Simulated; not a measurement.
# The cost of calculations on Cr4N4

Cr4N4 has 8 atoms, and is taken here as neutral and with spin multiplicity 5, which need not be its ground state. A run at the MP2/def2-TZVP level (304 basis functions) needed 2.4 min, on 4 threads of an Arm Neoverse V1, building on an earlier run. Every run below took under ten minutes.

Neighbour distances: Cr–Cr 2.58 to 2.82 Å, Cr–N 1.76 to 2.24 Å, N–N 1.28 Å. Single points, computed with an electronic-structure code. Settings: unrestricted; no search from other starts. Each one ran with 4 threads of an Arm Neoverse V1.

| Method | Basis | Energy (hartree) | Correlation energy (hartree) | Wall time | Notes |
| --- | --- | --- | --- | --- | --- |
| LDA | def2-TZVP (304 functions) | −4386.46752 | – | 16 s | started from an earlier run |
| PBE-D4 | def2-TZVP (304 functions) | −4395.98705 | – | 30 s | started from an earlier run |
| r²SCAN-D4 | def2-TZVP (304 functions) | −4396.88339 | – | 62 s | started from an earlier run |
| HF | STO-3G (92 functions) | −4344.36463 | – | 17 s |  |
| BHLYP-D4 | def2-TZVP (304 functions) | −4396.63844 | – | 5.2 min | started from an earlier run |
| PBE0-D4 | def2-TZVP (304 functions) | −4395.90937 | – | 1.7 min | started from an earlier run |
| MP2 | def2-TZVP (304 functions) | −4393.28263 | −2.28190 | 2.4 min | 24 frozen orbitals; started from an earlier run |

No ratio to PBE-D4/def2-TZVP is drawn for the higher levels, because of a start from an earlier run. ⟨S²⟩ of the unrestricted determinant reaches 13.66, against 6.00 for a pure spin state.

The MP2/def2-TZVP run was launched with `dft run in.yaml --threads 4 --pin off --events-out ev --progress --plain --max-ram 6963MiB`.

Times are wall-clock times, each measured once on a host shared with other jobs, which makes it rough. The times of the program are those of a development build of December 2026. Results belong to these settings; their convergence is not shown here.
